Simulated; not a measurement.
# How long does HSE06 take for MgSi71N96?

The system is a supercell of composition MgSi71N96 with a charge of +1 per cell. A run at the HSE06 level (168 atoms, 1×1×1 shifted k mesh) took 5.2 min, on one NVIDIA GB300 GPU and 8 threads of an Arm Neoverse V2. Every run below took under ten minutes.

Cell: 168 atoms, edges of 15.249, 15.249 and 8.731 Å, angles of 90°, 90° and 120°, 10.47 Å³ per atom. Single point with forces, populations and analysis of states, run with an electronic-structure code. Settings: plane waves to 420 eV with PAW; a 1×1×1 shifted k mesh; spin-polarised; symmetry off. HSE06 took 5.2 min on one NVIDIA GB300 GPU and 8 threads of an Arm Neoverse V2. Result: gap 0.32 eV, largest force 1.532 eV/Å, net moment 1.00 μB.

At one k point in this cell, the results of HSE06 may be off. The forces show that the atoms are well away from equilibrium.

Starting cell: 168 atoms, edges of 15.249, 15.249 and 8.731 Å, angles of 90°, 90° and 120°, 10.47 Å³ per atom. Its atoms' positions may differ from those above. Relaxation of the atoms, run with an electronic-structure code. Further output: populations. Settings: plane waves to 420 eV with PAW; a 1×1×1 shifted k mesh; spin-polarised; symmetry off. PBEsol took 44 s on one NVIDIA GB300 GPU and 8 threads of an Arm Neoverse V2. Result: gap 0.07 eV, net moment 0.99 μB.

The HSE06 run was launched with `dft run in.yaml --threads 8 --pin off --max-ram 118750MiB --runs-dir r --events-out ev --progress --plain --backend cuda --devices 0,`.

Each time is the wall time of a single run on a host shared with other jobs, which makes it rough. Other jobs may have used the GPU too. The times of the program are those of a development build of December 2026. With spin, its times can include a search for a lower state. Gaps lie between the cell's highest filled and lowest empty level on the k mesh. The 1×1×1 mesh is coarse, and a denser one would cost more. Some runs may not have reached the lowest state. Results belong to these settings; their convergence is not shown here.
